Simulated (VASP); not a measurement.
What PBE and r²SCAN cost for Fe3Pb

The system is a crystal of composition Fe3Pb. A run at the r²SCAN level (4 atoms, 12×12×12 k mesh) finished in 2.8 min in VASP, with 1 MPI rank on an Intel Xeon 6975P-C (Granite Rapids).

Cell: 4 atoms, space group Fm-3m, edges of 4.345 Å, angles of 60°, 14.50 Å³ per atom. Single points with fields on a grid, computed with VASP 6.6.1. Settings: plane waves to 520 eV with PAW (Fe, Pb_d); a 12×12×12 k mesh; no spin polarisation. Each run used 1 MPI rank on an Intel Xeon 6975P-C (Granite Rapids).

Method  Gap (eV)  Pressure (GPa)  Wall time
PBE     none      −10.6           61 s
r²SCAN  –         −15.6           2.8 min

With matching settings and hardware, r²SCAN took about 2.7 times as long as PBE. The time of r²SCAN includes a first step with PBE, which took 49 s.

Each step of the r²SCAN run was launched with:
    mpirun -np 1 vasp_std > vasp.out

Times are wall-clock times, each measured once on a host shared with other jobs, which makes it rough. The results hold for the settings shown, and need not be converged.
